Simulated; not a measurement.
# C2H5AlCl2: results and run times by method

C2H5AlCl2 has 10 atoms, and is taken here as neutral and with spin multiplicity 1. A run at the CCSD(T)/def2-SVP level (107 basis functions) finished in 5.4 s, on 2 threads of an Intel Xeon 6975P-C (Granite Rapids).

Neighbour distances include: Al–Cl 2.60 Å, C–Cl 1.88 Å, Al–C 1.96 Å, Al–H 1.58 Å. Single points, computed with an electronic-structure code. Each one ran with 2 threads of an Intel Xeon 6975P-C (Granite Rapids).
- MP2 (def2-TZVPP, 258 functions; 17 frozen orbitals): 4.8 s; energy −1240.42790 hartree, correlation energy −0.80472 hartree
- CCSD(T) (def2-SVP, 107 functions; 17 frozen orbitals): 5.4 s; energy −1239.82339 hartree, correlation energy −0.69020 hartree

No cost ratio is given, since the runs differ in settings.

Another geometry was used too. Neighbour distances include: Al–Cl 2.26 Å, C–Cl 1.84 Å, Al–C 2.01 Å, Al–H 1.53 Å. Single point, run with an electronic-structure code. Settings: def2-SVP (107 functions); no search from other starts. r²SCAN-D4 took 1.2 s on 2 threads of an Intel Xeon 6975P-C (Granite Rapids). Result: energy −1241.46986 hartree, HOMO–LUMO gap 6.16 eV.

The CCSD(T)/def2-SVP run was launched with `dft run input.yaml --threads 2 --pin off --max-ram 5220MiB --events-out events.jsonl --progress --plain --runs-dir runs`.

Times are wall-clock times, each measured once on a shared host, where other jobs can slow it. The program was a development build of December 2026, and later builds may differ in speed. Unless noted, its times include a search for a lower state from other starts. Results belong to these settings; their convergence is not shown here.
